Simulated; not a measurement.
# AlSiNH5: results and run times by method

AlSiNH5 has 8 atoms, and is taken here with a charge of +1 and with spin multiplicity 1. A run at the CCSD(T)/def2-TZVPP level (185 basis functions) finished in 21 s, on 2 threads of an Intel Xeon Platinum 8488C (Sapphire Rapids).

Neighbour distances include: Si–N 1.64 Å, Al–N 1.88 Å, Si–H 1.47 Å, Al–H 1.56 to 1.57 Å. Single points, computed with an electronic-structure code. Settings: def2-TZVPP (185 functions). Each run used 2 threads of an Intel Xeon Platinum 8488C (Sapphire Rapids).

| Method | Energy (hartree) | Correlation energy (hartree) | HOMO–LUMO gap (eV) | Wall time | Notes |
| --- | --- | --- | --- | --- | --- |
| PBE-D4 | −589.11155 | – | – | 1.6 s |  |
| r²SCAN-D4 | −589.38426 | – | – | 2.3 s |  |
| B3LYP-D4 | −589.53214 | – | – | 2.2 s |  |
| PBE0-D4 | −589.16820 | – | 5.47 | 1.9 s |  |
| ωB97M-V | −589.40681 | – | – | 4.7 s |  |
| CCSD(T) | −588.48279 | −0.44093 | – | 21 s | 11 frozen orbitals |

On like hardware and at like settings, r²SCAN-D4 took about 1.4 times as long as PBE-D4, ωB97M-V about 2.9 times and CCSD(T) about 13 times.

The CCSD(T) run was launched with `dft run in.yaml --threads 2 --pin off --events-out ev --progress --plain --max-ram 4352MiB`.

Each time is the wall time of a single run on a host shared with other jobs, which makes it rough. The program was a development build of December 2026, and later builds may differ in speed. Unless noted, its times include a search for a lower state from other starts. Results belong to these settings; their convergence is not shown here.
